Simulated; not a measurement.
# The cost of calculations on C2NH3

The system is a crystal of composition C2NH3. A relaxation of cell and atoms at the r²SCAN+rVV10 level (12 atoms, 6×6×4 k mesh) took 80 s, on 8 threads of an Intel Xeon at 2.7 GHz. Every run below took under five minutes.

Starting cell: 12 atoms, space group Cmc2_1, edges of 4.068, 4.068 and 7.887 Å, angles of 90°, 90° and 81°, 10.74 Å³ per atom. Relaxations of cell and atoms, run with an electronic-structure code. Further output: fields on a grid. Settings: plane waves to 600 eV with PAW; a 6×6×4 k mesh; no spin polarisation. Each one ran with 8 threads of an Intel Xeon at 2.7 GHz.

| Method | Relaxed volume (Å³/atom) | Gap (eV) | Wall time |
| --- | --- | --- | --- |
| PBE | 12.25 | 6.87 | 66 s |
| r²SCAN+rVV10 | 9.39 | 6.76 | 80 s |

No cost ratio is given, because of possibly different numbers of steps. The cell relaxes to 9.39 Å³ per atom with r²SCAN+rVV10, against 12.25 with PBE.

The r²SCAN+rVV10 run was launched with `dft run input.yaml --threads 8 --pin off --max-ram 16384MiB --backend cpu --events-out ev --progress --plain --runs-dir out`.

Each time is the wall time of a single run on a host shared with other jobs, which makes it rough. The times of the program are those of a development build of December 2026. Gaps are read on the k mesh, which can miss the band edges. Results belong to these settings; their convergence is not shown here.
